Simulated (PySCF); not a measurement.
# How long does MP2 take for C3H5N2?

C3H5N2 has 10 atoms, and is taken here with a charge of +1 and with spin multiplicity 1. A run at the MP2/def2-QZVPP level (435 basis functions) finished in 23 s in PySCF, on 2 threads of an AMD EPYC (Zen 3). Every run below took under five minutes.

Neighbour distances: C–N 1.33 to 1.37 Å, C–C 1.35 Å, N–H 1.01 Å, C–H 1.08 Å. Single points, computed with PySCF 2.14.0. Settings: density fitting. Hardware for each run: 2 threads of an AMD EPYC (Zen 3).

| Method | Basis | Energy (hartree) | Correlation energy (hartree) | HOMO–LUMO gap (eV) | Wall time | Notes |
| --- | --- | --- | --- | --- | --- | --- |
| PBE-D4 | def2-TZVPP (225 functions) | −226.41307 | – | 5.16 | 39 s |  |
| SVWN5 | def2-TZVPP (225 functions) | −224.73785 | – | 5.14 | 28 s |  |
| r²SCAN-D4 | def2-TZVPP (225 functions) | −226.55577 | – | 5.51 | 68 s |  |
| B3LYP-D4 | def2-TZVPP (225 functions) | −226.69432 | – | 6.76 | 20 s |  |
| PBE0-D4 | def2-TZVPP (225 functions) | −226.42570 | – | 7.23 | 21 s |  |
| ωB97M-V | def2-TZVPP (225 functions) | −226.59670 | – | 11.63 | 2.3 min |  |
| PBE-QIDH | def2-TZVPP (225 functions) | −226.38104 | – | – | 28 s | 5 frozen orbitals |
| MP2 | def2-QZVPP (435 functions) | −226.21812 | −0.92280 | – | 23 s | 5 frozen orbitals |
| CCSD(T) | def2-SVP (95 functions) | −225.80352 | −0.77045 | – | 2.1 min | 5 frozen orbitals |

With matching settings and hardware, r²SCAN-D4/def2-TZVPP took about 1.7 times as long as PBE-D4/def2-TZVPP, ωB97M-V/def2-TZVPP about 3.5 times and PBE-QIDH/def2-TZVPP about 0.71 times. A ratio under one can come from fewer iterations or a quieter host. No ratio to PBE-D4/def2-TZVPP is drawn for MP2/def2-QZVPP or CCSD(T)/def2-SVP, since the runs differ in settings.

The MP2/def2-QZVPP run was launched with `python input.py`.

Times are wall-clock times, each measured once on a shared host, where other jobs can slow it. Results belong to these settings; their convergence is not shown here.
